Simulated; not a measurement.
# AlBSiH3F at 6 levels of theory: results, times and hardware

AlBSiH3F has 7 atoms, and is taken here as neutral and with spin multiplicity 1. A run at the CCSD(T)/def2-TZVPP level (188 basis functions) needed 48 s, on 2 threads of an Arm Neoverse V1.

Neighbour distances include: Al–Si 2.59 Å, B–Si 2.00 Å, B–F 1.33 Å, Si–H 1.50 Å. Single points, computed with an electronic-structure code. Settings: def2-TZVPP (188 functions). Each run used 2 threads of an Arm Neoverse V1.
- PBE-D4: 2.3 s; energy −658.06043 hartree
- r²SCAN-D4: 4.8 s; energy −658.36005 hartree
- B3LYP-D4: 2.8 s; energy −658.54113 hartree
- PBE0-D4: 2.8 s; energy −658.11385 hartree, HOMO–LUMO gap 3.28 eV
- ωB97M-V: 12 s; energy −658.39908 hartree
- CCSD(T) (12 frozen orbitals): 48 s; energy −657.37318 hartree, correlation energy −0.58542 hartree

On like hardware and at like settings, r²SCAN-D4 took about 2.1 times as long as PBE-D4, ωB97M-V about 5.3 times and CCSD(T) about 21 times.

The CCSD(T) run was launched with `dft run in.yaml --threads 2 --pin off --events-out ev --progress --plain --max-ram 4352MiB`.

Each time is the wall time of a single run on a host shared with other jobs, which makes it rough. The times of the program are those of a development build of December 2026. Unless noted, its times include a search for a lower state from other starts. Results belong to these settings; their convergence is not shown here.
